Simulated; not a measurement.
# Timings for CH7AlCaGe: HF and r²SCAN

CH7AlCaGe has 11 atoms, and is taken here as neutral and with spin multiplicity 1. A run at the r²SCAN-D4/def2-SVP level (123 basis functions) took 3.6 s, on 2 threads of an Arm Neoverse V2. Every run below took under ten seconds.

Neighbour distances include: Ca–Ge 2.62 Å, Al–Ge 2.84 Å, Ca–Al 2.90 Å, Al–C 1.99 Å. Single points, run with an electronic-structure code. Each run used 2 threads of an Arm Neoverse V2.

| Method | Basis | Energy (hartree) | Wall time | Notes |
| --- | --- | --- | --- | --- |
| r²SCAN-D4 | def2-SVP (123 functions) | −3038.74309 | 3.6 s | no search from other starts |
| HF | STO-3G (52 functions) | −3002.07801 | 0.26 s |  |

No cost ratio is given, since the runs differ in settings.

The r²SCAN-D4/def2-SVP run was launched with `dft run input.yaml --threads 2 --pin off --max-ram 4350MiB --events-out events.jsonl --progress --plain --runs-dir runs`.

Times are wall-clock times, each measured once on a host shared with other jobs, which makes it rough. The times of the program are those of a development build of December 2026. Unless noted, its times include a search for a lower state from other starts. The results hold for the settings shown, and need not be converged.
